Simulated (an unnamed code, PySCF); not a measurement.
# C3H8BrGeN: results and run times by method

C3H8BrGeN (SMILES C=C[CH2][GeH]([NH2])[Br]) has 14 atoms, and is taken here as neutral and with spin multiplicity 1. A run at the CCSD(T)/def2-SVP level (160 basis functions) needed 68 s in the unnamed code, on 4 threads of an Arm Neoverse V1.

Neighbour distances include: Ge–Br 2.34 Å, Ge–N 1.82 Å, Ge–C 1.96 Å, C–C 1.34 to 1.49 Å. Single points, run with the unnamed code. Each run used 4 threads of an Arm Neoverse V1.

| Method | Basis | Energy (hartree) | Correlation energy (hartree) | Wall time | Notes |
| --- | --- | --- | --- | --- | --- |
| MP2 | def2-TZVPP (332 functions) | −4821.85972 | −1.24577 | 13 s | 22 frozen orbitals |
| CCSD(T) | def2-SVP (160 functions) | −4820.95312 | −1.11885 | 68 s | 22 frozen orbitals |

No cost ratio is given, since the runs differ in settings.

Another geometry was used too. Neighbour distances include: Ge–Br 2.28 Å, Ge–N 1.81 Å, Ge–C 2.02 Å, C–C 1.32 to 1.48 Å. TDDFT calculation with polarisability, computed with PySCF 2.14.0 (with in-house routines). Settings: def2-SVPD (223 functions); density fitting; PBE0 (6 singlets and 2 triplets). Result: lowest singlet excitation 5.92 eV, HOMO–LUMO gap 6.93 eV.

Another geometry was used too. Neighbour distances include: Ge–Br 2.32 Å, Ge–N 1.81 Å, Ge–C 2.00 Å, C–C 1.32 to 1.49 Å. Single point, computed with the unnamed code. Settings: def2-SVP (160 functions); no search from other starts. r²SCAN-D4 took 2.6 s on 4 threads of an Arm Neoverse V1. Result: energy −4824.26766 hartree.

The CCSD(T)/def2-SVP run was launched with `dft run input.yaml --threads 4 --pin off --max-ram 7830MiB --events-out events.jsonl --progress --plain --runs-dir runs`.

Each time is the wall time of a single run on a shared host, where other jobs can slow it. The times of the unnamed code are those of a development build of December 2026. Unless noted, its times include a search for a lower state from other starts. Results belong to these settings; their convergence is not shown here.
